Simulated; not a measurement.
# How long does CCSD(T) take for CHAgS?

CHAgS (SMILES C#[S][Ag]) has 4 atoms, and is taken here as neutral and with spin multiplicity 1. A run at the CCSD(T)/def2-TZVPP level (143 basis functions) needed 28 s, on 1 thread of an Arm Neoverse V1. Every run below took under a minute.

Neighbour distances: Ag–S 2.39 Å, C–S 1.63 Å, C–H 1.10 Å. Single points, run with an electronic-structure code. Each one ran with 1 thread of an Arm Neoverse V1.
- r²SCAN-D4 (def2-SVP, 68 functions; no search from other starts; core potential): 1.8 s; energy −583.61360 hartree
- HF (STO-3G, 42 functions): 0.80 s; energy −5577.53901 hartree

No cost ratio is given, since the runs differ in settings.

Another geometry was used too. Neighbour distances: Ag–S 2.51 Å, C–S 1.60 Å, C–H 1.11 Å. Single point, computed with an electronic-structure code. Settings: def2-TZVPP (143 functions); core potential. CCSD(T) (6 frozen orbitals) took 28 s on 1 thread of an Arm Neoverse V1. Result: energy −583.05729 hartree, correlation energy −1.02981 hartree.

The T1 diagnostic reaches 0.048, so coupled cluster is less dependable here than usual.

The CCSD(T)/def2-TZVPP run was launched with `dft run input.yaml --threads 1 --pin off --max-ram 2610MiB --events-out events.jsonl --progress --plain --runs-dir runs`.

Times are wall-clock times, each measured once on a shared host, where other jobs can slow it. The times of the program are those of a development build of December 2026. Unless noted, its times include a search for a lower state from other starts. Results belong to these settings; their convergence is not shown here.
